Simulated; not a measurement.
# In20GaC3P20H9 at 4 levels of theory: results, times and hardware

The system is a slab of composition In20GaC3P20H9. A run at the HSE06-D3(BJ) level (53 atoms, 2×2×1 k mesh) took 58 s, on one NVIDIA H100 GPU and 4 threads of an AMD EPYC 7R13 (Zen 3). Every run below took under a minute.

Cell: 53 atoms, edges of 8.300, 11.738 and 23.800 Å, angles of 90°. Single points, run with an electronic-structure code. Settings: a 2×2×1 k mesh; no spin polarisation. Each run used one NVIDIA H100 GPU and 4 threads of an AMD EPYC 7R13 (Zen 3).

| Method | Basis | Gap (eV) | Largest force (eV/Å) | Wall time | Notes |
| --- | --- | --- | --- | --- | --- |
| PBE | PAW, 420 eV | 0.70 | 1.353 | 12 s | also forces |
| PBEsol | PAW, 420 eV | 0.64 | 1.369 | 7.9 s | also forces |
| r²SCAN | PAW, 500 eV | 0.94 | 1.387 | 13 s | also forces |
| HSE06-D3(BJ) | PAW, 420 eV | 1.34 | – | 58 s |  |

No ratio to PBE is drawn for r²SCAN or HSE06-D3(BJ), since the runs differ in settings. From PBE to HSE06-D3(BJ) the gap goes from 0.70 to 1.34 eV. The forces show that the atoms are well away from equilibrium.

Times are wall-clock times, each measured once on a shared host, where other jobs can slow it. Other jobs may have used the GPU too. The times of the program are those of a development build of December 2026. Gaps lie between the cell's highest filled and lowest empty level on the k mesh. The results hold for the settings shown, and need not be converged.
